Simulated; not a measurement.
# How long does RPA@PBE take for Ti6?

Ti6 has 6 atoms, and is taken here with a charge of −1 and with spin multiplicity 2. A run at the RPA@PBE/def2-TZVPD level (288 basis functions) finished in 60 s, on 4 threads of an Arm Neoverse V1, building on an earlier run. Every run below took under five minutes.

Neighbour distances: Ti–Ti 2.49 to 3.95 Å. Single points, computed with an electronic-structure code. Settings: unrestricted; no search from other starts; started from an earlier run. Hardware for each run: 4 threads of an Arm Neoverse V1.

| Method | Basis | Energy (hartree) | Correlation energy (hartree) | Wall time | Notes |
| --- | --- | --- | --- | --- | --- |
| BLYP-D4 | def2-SVP (186 functions) | −5096.14089 | – | 56 s |  |
| PBE-D4 | def2-SVP (186 functions) | −5094.68116 | – | 63 s | also forces |
| r²SCAN-D4 | def2-SVP (186 functions) | −5095.75453 | – | 2.6 min |  |
| HF | def2-SVP (186 functions) | −5089.44793 | – | 3.0 min |  |
| PBE0-D4 | def2-SVP (186 functions) | −5094.63119 | – | 62 s |  |
| RPA@PBE | def2-TZVPD (288 functions) | −5093.23132 | −3.87088 | 60 s | 30 frozen orbitals |

No ratio to PBE-D4/def2-SVP is drawn for r²SCAN-D4/def2-SVP, PBE0-D4/def2-SVP or RPA@PBE/def2-TZVPD, since the runs differ in settings. The highest filled level lies above zero in at least one run, where the extra charge is then held only by the finite basis. ⟨S²⟩ of the unrestricted determinant reaches 8.51, against 0.75 for a pure spin state.

The RPA@PBE/def2-TZVPD run was launched with `dft run in.yaml --threads 4 --pin off --events-out ev --progress --plain --max-ram 4787MiB`.

Each time is the wall time of a single run on a shared host, where other jobs can slow it. The program was a development build of December 2026, and later builds may differ in speed. The results hold for the settings shown, and need not be converged.
